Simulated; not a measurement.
# How long does HSE06 take for MgSi15C15?

The system is a supercell of composition MgSi15C15 with a charge of +1 per cell. A run at the HSE06 level (31 atoms, 1×1×1 shifted k mesh) needed 36 s, on 8 threads of an Arm Neoverse V1, building on an earlier run.

Cell: 31 atoms, edges of 7.586 Å, angles of 109.5°, 10.84 Å³ per atom. Single points with forces, run with an electronic-structure code. Settings: a 1×1×1 shifted k mesh; spin-polarised; total moment held. Hardware for each run: 8 threads of an Arm Neoverse V1.

| Method | Basis | Gap (eV) | Largest force (eV/Å) | Net moment (μB) | Wall time | Notes |
| --- | --- | --- | --- | --- | --- | --- |
| PBE | PAW (an earlier set), 550 eV | 0.13 | 0.018 | 1.00 | 7.8 s |  |
| r²SCAN | PAW (an earlier set), 500 eV | 0.31 | 0.175 | 1.00 | 12 s |  |
| HSE06 | PAW (an earlier set), 420 eV | – | 0.272 | – | 36 s | started from an earlier run; also populations, field gradients and analysis of states |

No ratio to PBE is drawn for r²SCAN or HSE06, since the runs differ in settings. At one k point in this cell, the results of HSE06 may be off.

The HSE06 run was launched with `dft run input.yaml --threads 8 --pin off --max-ram 19783MiB --backend cpu --events-out ev --progress --plain --runs-dir out`.

Each time is the wall time of a single run on a host shared with other jobs, which makes it rough. The times of the program are those of a development build of December 2026. With spin, its times can include a search for a lower state. Gaps lie between the cell's highest filled and lowest empty level on the k mesh. The 1×1×1 mesh is coarse, and a denser one would cost more. The results hold for the settings shown, and need not be converged.
